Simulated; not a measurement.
# How long does r²SCAN take for Cs3TlN2?

The system is a periodic cell of composition Cs3TlN2. A run at the r²SCAN level (6 atoms, 4×4×4 k mesh) needed 5.1 min, on 1 thread of an Intel Xeon 6975P-C (Granite Rapids). Every run below took under ten minutes.

Cell: 6 atoms, edges of 7.739, 7.779 and 7.778 Å, angles of 89.9°, 78.04 Å³ per atom. Single points with forces, stress, bands on a path, DOS, Bader charges, populations and fields on a grid, run with an electronic-structure code. Settings: a 4×4×4 k mesh; no spin polarisation. Each one ran with 1 thread of an Intel Xeon 6975P-C (Granite Rapids).
- PBE (plane waves to 420 eV with PAW): 3.1 min; no gap, pressure 0.0 GPa, largest force 0.007 eV/Å
- r²SCAN (plane waves to 500 eV with PAW): 5.1 min; no gap, pressure −0.2 GPa, largest force 1.339 eV/Å

No cost ratio is given, since the runs differ in settings.

The r²SCAN run was launched with `dft run input.yaml --threads 1 --pin off --max-ram 2560MiB --backend cpu --events-out ev --progress --plain --runs-dir out`.

Each time is the wall time of a single run on a shared host, where other jobs can slow it. The program was a development build of December 2026, and later builds may differ in speed. Results belong to these settings; their convergence is not shown here.
